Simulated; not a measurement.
# How long does CCSD(T) take for C3H3ClN2?

C3H3ClN2 (SMILES Clc1cnc[nH]1) has 9 atoms, and is taken here as neutral and with spin multiplicity 1. A run at the CCSD(T)/def2-SVP level (103 basis functions) needed 15 s, on 2 threads of an Intel Xeon at 2.5 GHz (Skylake/Cascade Lake).

Neighbour distances include: C–Cl 1.71 Å, C–N 1.31 to 1.38 Å, C–C 1.38 Å, N–H 1.01 Å. Single points, computed with an electronic-structure code. Hardware for each run: 2 threads of an Intel Xeon at 2.5 GHz (Skylake/Cascade Lake).
- MP2 (def2-TZVPP, 239 functions; 10 frozen orbitals): 14 s; energy −684.88710 hartree, correlation energy −1.06322 hartree
- CCSD(T) (def2-SVP, 103 functions; 10 frozen orbitals): 15 s; energy −684.32504 hartree, correlation energy −0.91400 hartree

No cost ratio is given, since the runs differ in settings.

Another geometry was used too. Neighbour distances include: C–Cl 1.71 Å, C–N 1.30 to 1.37 Å, C–C 1.37 Å, N–H 1.01 Å. Single point, computed with an electronic-structure code. Settings: def2-SVP (103 functions); no search from other starts. r²SCAN-D4 took 4.2 s on 2 threads of an Intel Xeon at 2.5 GHz (Skylake/Cascade Lake). Result: energy −685.35178 hartree, HOMO–LUMO gap 5.48 eV.

The CCSD(T)/def2-SVP run was launched with `dft run input.yaml --threads 2 --pin off --max-ram 5220MiB --events-out events.jsonl --progress --plain --runs-dir runs`.

Each time is the wall time of a single run on a shared host, where other jobs can slow it. The program was a development build of December 2026, and later builds may differ in speed. Unless noted, its times include a search for a lower state from other starts. Results belong to these settings; their convergence is not shown here.
